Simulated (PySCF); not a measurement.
# Timings for C2H6Cl: PBE, B3LYP and more

C2H6Cl (SMILES CC[ClH+]) has 9 atoms, and is taken here with a charge of +1 and with spin multiplicity 1. A run at the B3LYP-D3(BJ)/def2-TZVP level (135 basis functions) needed 4.1 s in PySCF, on 1 thread of an Arm Neoverse N1. Every run below took under a minute.

Neighbour distances: C–Cl 1.97 Å, C–C 1.48 Å, Cl–H 1.31 Å, C–H 1.10 to 1.11 Å. Single points, run with PySCF 2.14.0 (with in-house routines). Settings: def2-TZVP (135 functions); density fitting. Hardware for each run: 1 thread of an Arm Neoverse N1.

| Method | Energy (hartree) | HOMO–LUMO gap (eV) | Wall time |
| --- | --- | --- | --- |
| OPBE | −539.69038 | 5.98 | 9.5 s |
| PBE-D3(BJ) | −539.43656 | 5.91 | 8.9 s |
| r²SCAN-D3(BJ) | −539.65259 | 6.56 | 16 s |
| HF | −538.45698 | 16.68 | 1.3 s |
| B3LYP-D3(BJ) | −539.76510 | 8.11 | 4.1 s |
| HSE06 | −539.50673 | 7.79 | 9.5 s |
| PBE0-D3(BJ) | −539.48654 | 8.58 | 4.0 s |

On like hardware and at like settings, PBE0-D3(BJ) took about 0.46 times as long as PBE-D3(BJ). A ratio under one can come from fewer iterations or a quieter host. No ratio to PBE-D3(BJ) is drawn for r²SCAN-D3(BJ), since the runs differ in settings.

Times are wall-clock times, each measured once on a shared host, where other jobs can slow it. Results belong to these settings; their convergence is not shown here.
